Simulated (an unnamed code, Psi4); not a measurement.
How long does ωB97X-D take for InSi2H7?

InSi2H7 has 10 atoms, and is taken here with a charge of −1 and with spin multiplicity 2. A run at the ωB97X-D/def2-SVPD level (136 basis functions) finished in 24 s in Psi4, on 1 thread of an Intel Xeon Platinum 8259CL (Cascade Lake).

Neighbour distances: In–Si 2.59 Å, Si–Si 2.35 Å, In–H 1.73 Å, Si–H 1.49 to 1.50 Å. Single point, run with Psi4 1.11. Settings: def2-SVPD (136 functions); unrestricted; density fitting; core potential. ωB97X-D took 24 s on 1 thread of an Intel Xeon Platinum 8259CL (Cascade Lake). Result: energy −773.19571 hartree.

Another geometry was used too. Neighbour distances: In–Si 2.65 Å, Si–Si 2.36 Å, In–H 1.78 Å, Si–H 1.51 Å. Single point, run with the unnamed code. Settings: def2-SVP (97 functions); unrestricted; core potential; PBE. Result: energy −772.81888 hartree.

The ωB97X-D/def2-SVPD run was launched with:
    psi4 -i input.inp -o input.out -n 1

Times are wall-clock times, each measured once on a shared host, where other jobs can slow it. The unnamed code was a development build of December 2026. The results hold for the settings shown, and need not be converged.
